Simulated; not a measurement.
# The cost of calculations on MoFe2

The system is a crystal of composition MoFe2. A relaxation of cell and atoms at the r²SCAN level (12 atoms, 6×6×2 k mesh) took 60 s, on 4 threads of an Intel Xeon 6975P-C (Granite Rapids). Every run below took under ten minutes.

Starting cell: 12 atoms, space group P6_3/mmc, edges of 4.659, 4.659 and 7.743 Å, angles of 90°, 90° and 120°, 12.13 Å³ per atom. Relaxations of cell and atoms, computed with an electronic-structure code. Further output: populations. Settings: spin-polarised.

| Method | Basis | k mesh | Relaxed volume (Å³/atom) | Gap (eV) | Net moment (μB) | Wall time | Hardware |
| --- | --- | --- | --- | --- | --- | --- | --- |
| PBE | PAW, 420 eV | 12×12×6 | 12.23 | none | 4.52 | 5.5 min | 4 threads, Arm Neoverse V1 |
| r²SCAN | PAW, 500 eV | 6×6×2 | 13.05 | none | 21.52 | 60 s | 4 threads, Intel Xeon 6975P-C (Granite Rapids) |

No ratio is drawn from the two times, since the runs differ in hardware and settings.

The r²SCAN run was launched with `dft run input.yaml --threads 4 --pin off --max-ram 10240MiB --backend cpu --events-out ev --progress --plain --runs-dir out`.

Each time is the wall time of a single run on a shared host, where other jobs can slow it. The program was a development build of December 2026, and later builds may differ in speed. With spin, its times can include a search for a lower state. Some runs may not have reached the lowest state. The results hold for the settings shown, and need not be converged.
